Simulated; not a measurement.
Timings for C22F14: PBE and PBE0

C22F14 (SMILES Fc1c(F)c(F)c2c(F)c3c(F)c4c(F)c5c(F)c(F)c(F)c(F)c5c(F)c4c(F)c3c(F)c2c1F) has 36 atoms, and is taken here as neutral and with spin multiplicity 3, which need not be its ground state. A run at the PBE0-D4/def2-SVP level (504 basis functions) took 95 s, on 8 threads of an Intel Xeon Platinum 8259CL (Cascade Lake). Every run below took under five minutes.

Neighbour distances: C–F 1.32 to 1.33 Å, C–C 1.37 to 1.46 Å. Single points, run with an electronic-structure code. Settings: def2-SVP (504 functions); unrestricted; no search from other starts; density fitting. Each one ran with 8 threads of an Intel Xeon Platinum 8259CL (Cascade Lake).

Method   Energy (hartree)  Wall time  Notes
PBE-D4   −2232.14240       29 s       started from an earlier run
PBE0-D4  −2232.12277       95 s

No cost ratio is given, since the runs differ in settings.

The PBE0-D4 run was launched with:
    dft run in.yaml --threads 8 --pin off --events-out ev --progress --plain --max-ram 19148MiB

Each time is the wall time of a single run on a host shared with other jobs, which makes it rough. The times of the program are those of a development build of December 2026. Results belong to these settings; their convergence is not shown here.
